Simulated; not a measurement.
What LDA and r²SCAN cost for PrOBr

The system is a crystal of composition PrOBr. A run at the r²SCAN+U level (6 atoms, 5×5×5 k mesh) finished in 89 s, on 8 threads of an Arm Neoverse V1. Every run below took under five minutes.

Cell: 6 atoms, space group R-3m, edges of 10.516 Å, angles of 22.3°, 24.55 Å³ per atom. Single points with forces, stress and populations, run with an electronic-structure code. Settings: a 5×5×5 k mesh.

Method    Basis        Gap (eV)  Pressure (GPa)  Largest force (eV/Å)  Net moment (μB)  Wall time  Hardware                    Notes
LDA+U     PAW, 420 eV  none      −6.4            –                     4.00             42 s       4 threads, Arm Neoverse V1  U = 5 eV on Pr; spin-polarised
PBEsol+U  PAW, 420 eV  none      −5.3            0.748                 –                9.9 s      4 threads, Arm Neoverse V1  U = 4 eV on Pr; no spin polarisation
r²SCAN+U  PAW, 500 eV  none      −2.5            –                     0.00             89 s       8 threads, Arm Neoverse V1  U = 2.5 eV on Pr; spin-polarised

No ratio to LDA+U is drawn for r²SCAN+U, since the runs differ in hardware and settings. The forces show that the atoms are well away from equilibrium.

The r²SCAN+U run was launched with:
    dft run input.yaml --threads 8 --pin off --max-ram 12288MiB --backend cpu --events-out ev --progress --plain --runs-dir out

Times are wall-clock times, each measured once on a shared host, where other jobs can slow it. The program was a development build of December 2026, and later builds may differ in speed. Some runs may not have reached the lowest state. Results belong to these settings; their convergence is not shown here.
